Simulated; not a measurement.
# What HF and r²SCAN cost for CH8OSiSn

CH8OSiSn has 12 atoms, and is taken here as neutral and with spin multiplicity 1. A run at the r²SCAN-D4/def2-SVP level (112 basis functions) needed 1.1 s, on 2 threads of an Intel Xeon Gold 6455B (Sapphire Rapids). Every run below took under ten seconds.

Neighbour distances include: Sn–O 2.56 Å, Si–O 1.66 Å, Si–C 1.88 Å, Sn–H 1.81 to 1.82 Å. Single points, run with an electronic-structure code. Each one ran with 2 threads of an Intel Xeon Gold 6455B (Sapphire Rapids).
- r²SCAN-D4 (def2-SVP, 112 functions; no search from other starts; core potential): 1.1 s; energy −621.74909 hartree, HOMO–LUMO gap 3.22 eV
- HF (STO-3G, 54 functions): 0.34 s; energy −6364.76904 hartree

No cost ratio is given, since the runs differ in settings.

The r²SCAN-D4/def2-SVP run was launched with `dft run input.yaml --threads 2 --pin off --max-ram 4350MiB --events-out events.jsonl --progress --plain --runs-dir runs`.

Each time is the wall time of a single run on a host shared with other jobs, which makes it rough. The program was a development build of December 2026, and later builds may differ in speed. Unless noted, its times include a search for a lower state from other starts. Results belong to these settings; their convergence is not shown here.
